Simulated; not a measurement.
# The cost of calculations on Ga2PBr3

Ga2PBr3 has 6 atoms, and is taken here with a charge of +1 and with spin multiplicity 2. A run at the PBE0-D4/def2-SVP level (178 basis functions) took 8.5 s, on 4 threads of an Arm Neoverse V2, building on an earlier run.

Neighbour distances: Ga–Br 2.22 to 2.48 Å, Ga–P 2.33 Å. Single points, computed with an electronic-structure code. Settings: def2-SVP (178 functions); unrestricted; no search from other starts; started from an earlier run. Each run used 4 threads of an Arm Neoverse V2.

| Method | Energy (hartree) | Wall time |
| --- | --- | --- |
| PBE-D4 | −11910.03485 | 5.5 s |
| PBE0-D4 | −11910.40433 | 8.5 s |

No cost ratio is given, because of a start from an earlier run.

The PBE0-D4 run was launched with `dft run in.yaml --threads 4 --pin off --events-out ev --progress --plain --max-ram 4787MiB`.

Each time is the wall time of a single run on a host shared with other jobs, which makes it rough. The times of the program are those of a development build of December 2026. The results hold for the settings shown, and need not be converged.
